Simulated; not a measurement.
# C3H8Cl3GeN at 3 levels of theory: results, times and hardware

C3H8Cl3GeN has 16 atoms, and is taken here as neutral and with spin multiplicity 3, which need not be its ground state. A run at the PBE0-D4/def2-TZVP level (331 basis functions) finished in 53 s, on 4 threads of an Intel Xeon at 2.5 GHz.

Neighbour distances include: Ge–Cl 2.16 to 2.18 Å, Ge–N 1.82 Å, C–N 1.46 to 1.47 Å, C–C 1.53 Å. Single points, computed with an electronic-structure code. Settings: def2-TZVP (331 functions); unrestricted; no search from other starts. Hardware for each run: 4 threads of an Intel Xeon at 2.5 GHz.

| Method | Energy (hartree) | Wall time | Notes |
| --- | --- | --- | --- |
| PBE-D4 | −3630.50359 | 26 s | started from an earlier run |
| r²SCAN-D4 | −3631.39572 | 40 s | started from an earlier run |
| PBE0-D4 | −3630.67873 | 53 s |  |

No ratio to PBE-D4 is drawn for r²SCAN-D4 or PBE0-D4, because of different settings or a start from an earlier run.

The PBE0-D4 run was launched with `dft run in.yaml --threads 4 --pin off --events-out ev --progress --plain --max-ram 4787MiB`.

Times are wall-clock times, each measured once on a host shared with other jobs, which makes it rough. The times of the program are those of a development build of December 2026. Results belong to these settings; their convergence is not shown here.
